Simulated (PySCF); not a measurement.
# YH5O4: results and run times by method

YH5O4 has 10 atoms, and is taken here as neutral and with spin multiplicity 1. A run at the B3LYP level (112 basis functions) finished in 6.3 s in PySCF, on 2 threads of an Intel Xeon 6975P-C (Granite Rapids), building on an earlier run.

Neighbour distances: Y–O 2.03 to 2.39 Å, Y–H 2.40 Å, O–H 0.96 to 1.01 Å. Single points with forces, computed with PySCF 2.14.0. Settings: Y def2-SVP with ECP28, O def2-SVP, H def2-SVP (112 functions); density fitting; started from an earlier run. Each one ran with 2 threads of an Intel Xeon 6975P-C (Granite Rapids).

| Method | Energy (hartree) | HOMO–LUMO gap (eV) | Dipole (D) | Wall time |
| --- | --- | --- | --- | --- |
| B3LYP | −342.23086 | 6.39 | 1.65 | 6.3 s |
| CAM-B3LYP | −342.08746 | 9.11 | 1.67 | 7.6 s |

No cost ratio is given, because of a start from an earlier run.

The B3LYP run was launched with `OMP_NUM_THREADS=2 python run.py`.

Each time is the wall time of a single run on a host shared with other jobs, which makes it rough. The results hold for the settings shown, and need not be converged.
